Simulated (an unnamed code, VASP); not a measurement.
# How long does r²SCAN take for Cu2SiO3?

The system is a crystal of composition Cu2SiO3. A relaxation of cell and atoms at the r²SCAN+rVV10 level (6 atoms, 6×6×6 k mesh) needed 17 min in VASP, with 1 MPI rank on an Intel Xeon.

Starting cell: 6 atoms, space group R-3m, edges of 3.847 Å, angles of 84.4°, 9.36 Å³ per atom. Relaxation of cell and atoms, computed with VASP 6.6.1. Settings: plane waves to 660 eV with PAW (Cu, O, Si); a 6×6×6 k mesh; no spin polarisation. r²SCAN+rVV10 took 17 min with 1 MPI rank on an Intel Xeon. Result: relaxed volume 9.26 Å³/atom, no gap.

The time of r²SCAN+rVV10 includes a first relaxation with PBE, which took 4.7 min.

Starting cell: 6 atoms, space group R-3m, edges of 4.953 Å, angles of 60.8°, 14.59 Å³ per atom. Relaxation of cell and atoms, computed with the unnamed code. Settings: plane waves to 420 eV with PAW; a 6×6×6 k mesh; no spin polarisation; PBEsol. Result: relaxed volume 9.36 Å³/atom, no gap.

Each step of the r²SCAN+rVV10 run was launched with `mpirun -np 1 vasp_std > vasp.out`.

Times are wall-clock times, each measured once on a host shared with other jobs, which makes it rough. The unnamed code was a development build of December 2026. The results hold for the settings shown, and need not be converged.
